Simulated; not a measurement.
Cu32O17: results and run times by method

The system is a supercell of composition Cu32O17. A run at the HSE06 level (49 atoms, 1×1×1 shifted k mesh) took 17 s, on one NVIDIA GB200 GPU and 8 threads of an Arm Neoverse V2. Every run below took under a minute.

Cell: 49 atoms, edges of 8.445 Å, angles of 90°, 12.29 Å³ per atom. Single point with forces, populations and analysis of states, run with an electronic-structure code. Settings: plane waves to 420 eV with PAW; a 1×1×1 shifted k mesh; no spin polarisation; symmetry off. HSE06 took 17 s on one NVIDIA GB200 GPU and 8 threads of an Arm Neoverse V2. Result: gap 0.83 eV, largest force 0.343 eV/Å.

At one k point in this cell, the results of HSE06 may be off.

Starting cell: 49 atoms, edges of 8.445 Å, angles of 90°, 12.29 Å³ per atom. Its atoms' positions may differ from those above. Relaxation of the atoms, run with an electronic-structure code. Further output: populations. Settings: plane waves to 420 eV with PAW; a 1×1×1 shifted k mesh; no spin polarisation; symmetry off. PBEsol took 8.9 s on one NVIDIA GB200 GPU and 8 threads of an Arm Neoverse V2. Result: gap 0.23 eV.

The HSE06 run was launched with:
    dft run in.yaml --threads 8 --pin off --max-ram 118750MiB --runs-dir r --events-out ev --progress --plain --backend cuda --devices 0, --max-vram 170GiB

Times are wall-clock times, each measured once on a shared host, where other jobs can slow it. Other jobs may have used the GPU too. The times of the program are those of a development build of December 2026. Gaps lie between the cell's highest filled and lowest empty level on the k mesh. The 1×1×1 mesh is coarse, and a denser one would cost more. Results belong to these settings; their convergence is not shown here.
